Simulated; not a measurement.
# C6H16CrN6: results and run times by method

C6H16CrN6 has 29 atoms, and is taken here with a charge of +2 and with spin multiplicity 3, which need not be its ground state. A run at the PBE0-D4/def2-TZVP level (513 basis functions) took 27 s, on one NVIDIA H100 GPU and 2 threads of an AMD EPYC 7R13 (Zen 3). Every run below took under a minute.

Neighbour distances include: Cr–N 2.09 to 2.17 Å, Cr–C 2.00 Å, C–N 1.17 to 1.49 Å, C–C 1.52 Å. Single points, computed with an electronic-structure code. Settings: def2-TZVP (513 functions); unrestricted; no search from other starts; density fitting. Hardware for each run: one NVIDIA H100 GPU and 2 threads of an AMD EPYC 7R13 (Zen 3).

| Method | Energy (hartree) | Wall time | Notes |
| --- | --- | --- | --- |
| PBE-D4 | −1610.00748 | 15 s | started from an earlier run |
| revPBE-D4 | −1610.73014 | 12 s | started from an earlier run |
| r²SCAN-D4 | −1610.56851 | 14 s | started from an earlier run |
| BHLYP-D4 | −1610.49085 | 16 s | started from an earlier run |
| CAM-B3LYP-D4 | −1610.65594 | 13 s | started from an earlier run |
| PBE0-D4 | −1610.01654 | 27 s |  |

No ratio to PBE-D4 is drawn for the higher levels, because of different settings or a start from an earlier run. ⟨S²⟩ of the unrestricted determinant reaches 2.22, against 2.00 for a pure spin state.

The PBE0-D4 run was launched with `dft run in.yaml --threads 2 --pin off --events-out ev --progress --plain --max-ram 32768MiB --backend cuda --devices 0, --max-vram 18GiB`.

Each time is the wall time of a single run on a shared host, where other jobs can slow it. Other jobs may have used the GPU too. The program was a development build of December 2026, and later builds may differ in speed. Results belong to these settings; their convergence is not shown here.
